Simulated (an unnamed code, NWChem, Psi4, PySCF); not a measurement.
# Timings for C3H6: PBE, CCSD(T) and more

C3H6 has 9 atoms, and is taken here with a charge of −1 and with spin multiplicity 2. A run at the CCSD(T)/def2-SVPD level (108 basis functions) finished in 2.0 min in the unnamed code, on 1 thread of an Arm Neoverse V1.

Neighbour distances: C–C 1.50 Å, C–H 1.08 Å. Single points, run with the unnamed code. Settings: def2-SVPD (108 functions); unrestricted. Each one ran with 1 thread of an Arm Neoverse V1.

| Method | Energy (hartree) | Correlation energy (hartree) | Wall time | Notes |
| --- | --- | --- | --- | --- |
| PBE | −117.57105 | – | 17 s |  |
| SVWN5 | −116.62255 | – | 8.1 s |  |
| r²SCAN | −117.65388 | – | 33 s |  |
| HF | −116.87164 | – | 10 s |  |
| HSE06 | −117.58208 | – | 27 s |  |
| PBE0 | −117.58901 | – | 26 s |  |
| ωB97M-V | −117.64660 | – | 4.8 min |  |
| B2PLYP | −117.58853 | – | 20 s | 3 frozen orbitals |
| MP2 | −117.32944 | −0.45780 | 9.6 s | 3 frozen orbitals |
| RPA@PBE | −117.61944 | −0.77157 | 33 s | 3 frozen orbitals |
| CCSD(T) | −117.38442 | −0.51278 | 2.0 min | 3 frozen orbitals |

No ratio to PBE is drawn for the higher levels, because of different settings or searches for a lower state. The highest filled level lies above zero in at least one run, where the extra charge is then held only by the finite basis. MP2 gives 89 % of the correlation energy of CCSD(T).

The geometry is the same as above. Single points, computed with Psi4 1.11. Settings: def2-SVPD (108 functions); unrestricted.

| Method | Energy (hartree) | Correlation energy (hartree) | Notes |
| --- | --- | --- | --- |
| PBE | −117.57106 | – | also forces |
| r²SCAN | −117.65389 | – | also forces |
| HF | −116.87164 | – |  |
| B3LYP | −117.74103 | – | also forces |
| DSD-PBEP86 | −117.46199 | – | 3 frozen orbitals; density fitting for correlation |
| MP2 | −117.32944 | −0.45780 | 3 frozen orbitals |
| MP3 | −117.36182 | −0.49018 | 3 frozen orbitals |
| CCSD | −117.36602 | −0.49438 | 3 frozen orbitals |

No ratio to PBE is drawn for the higher levels, since the runs differ in hardware or settings. The highest filled level lies above zero in at least one run, where the extra charge is then held only by the finite basis. MP2 gives 93 % of the correlation energy of CCSD.

The geometry is the same as above. Single points, computed with PySCF 2.14.0. Settings: def2-SVPD (108 functions); unrestricted.

| Method | Energy (hartree) | Notes |
| --- | --- | --- |
| PBE | −117.57106 |  |
| r²SCAN | −117.65388 |  |
| PBE0 | −117.58901 |  |
| B2PLYP | −117.58853 | 3 frozen orbitals |

The highest filled level lies above zero in at least one run, where the extra charge is then held only by the finite basis.

The geometry is the same as above. Single points, computed with NWChem 7.3.0. Settings: def2-SVPD (108 functions); unrestricted.

| Method | Energy (hartree) | Correlation energy (hartree) | Notes |
| --- | --- | --- | --- |
| PBE | −117.57106 | – |  |
| r²SCAN | −117.65390 | – |  |
| ωB97X | −117.68479 | – |  |
| B2PLYP | −117.58853 | – | 3 frozen orbitals |
| MP2 | −117.32944 | −0.45780 | 3 frozen orbitals |

The highest filled level lies above zero in at least one run, where the extra charge is then held only by the finite basis.

The CCSD(T) run was launched with `dft run in.yaml --threads 1 --pin off --max-ram 3480MiB --events-out events.jsonl --progress --plain --runs-dir runs`.

Each time is the wall time of a single run on a host shared with other jobs, which makes it rough. The unnamed code was a development build of December 2026, and later builds may differ in speed. Unless noted, its times include a search for a lower state from other starts. Results belong to these settings; their convergence is not shown here.
